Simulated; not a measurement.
# The cost of calculations on B2GeSiH8

B2GeSiH8 has 12 atoms, and is taken here as neutral and with spin multiplicity 1. A run at the CCSD(T)/def2-SVP level (118 basis functions) needed 26 s, on 2 threads of an AMD EPYC (Zen 3). Every run below took under a minute.

Neighbour distances include: Ge–Si 2.40 Å, B–Ge 2.10 to 2.40 Å, B–Si 1.92 to 2.24 Å, Ge–H 1.52 to 1.53 Å. Single points, run with an electronic-structure code. Each one ran with 2 threads of an AMD EPYC (Zen 3).

| Method | Basis | Energy (hartree) | Correlation energy (hartree) | Wall time | Notes |
| --- | --- | --- | --- | --- | --- |
| MP2 | def2-TZVPP (264 functions) | −2418.89010 | −0.64535 | 18 s | 16 frozen orbitals |
| CCSD(T) | def2-SVP (118 functions) | −2418.44572 | −0.62347 | 26 s | 16 frozen orbitals |

No cost ratio is given, since the runs differ in settings.

The CCSD(T)/def2-SVP run was launched with `dft run input.yaml --threads 2 --pin off --max-ram 5220MiB --events-out events.jsonl --progress --plain --runs-dir runs`.

Times are wall-clock times, each measured once on a shared host, where other jobs can slow it. The times of the program are those of a development build of December 2026. Unless noted, its times include a search for a lower state from other starts. Results belong to these settings; their convergence is not shown here.
